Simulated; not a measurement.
BSi2NH8O at 3 levels of theory: results, times and hardware

BSi2NH8O (SMILES BN([SiH3])[SiH2]O) has 13 atoms, and is taken here as neutral and with spin multiplicity 1. A run at the CCSD(T)/def2-SVP level (118 basis functions) took 23 s, on 2 threads of an Arm Neoverse N1. Every run below took under a minute.

Neighbour distances include: Si–O 1.67 Å, Si–N 1.77 to 1.78 Å, B–N 1.41 Å, Si–H 1.48 to 1.49 Å. Single points, run with an electronic-structure code. Each one ran with 2 threads of an Arm Neoverse N1.

Method   Basis                       Energy (hartree)  Correlation energy (hartree)  Wall time  Notes
MP2      def2-TZVPP (289 functions)  −737.54099        −0.80340                      16 s       13 frozen orbitals
CCSD(T)  def2-SVP (118 functions)    −737.05205        −0.71835                      23 s       13 frozen orbitals

No cost ratio is given, since the runs differ in settings.

Another geometry was used too. Neighbour distances include: Si–O 1.62 Å, Si–N 1.76 Å, B–N 1.40 Å, Si–H 1.46 to 1.47 Å. Single point, computed with an electronic-structure code. Settings: def2-SVP (118 functions); no search from other starts. r²SCAN-D4 took 3.9 s on 2 threads of an Arm Neoverse N1. Result: energy −738.26968 hartree, HOMO–LUMO gap 6.38 eV.

The CCSD(T)/def2-SVP run was launched with:
    dft run input.yaml --threads 2 --pin off --max-ram 5220MiB --events-out events.jsonl --progress --plain --runs-dir runs

Each time is the wall time of a single run on a host shared with other jobs, which makes it rough. The program was a development build of December 2026, and later builds may differ in speed. Unless noted, its times include a search for a lower state from other starts. The results hold for the settings shown, and need not be converged.
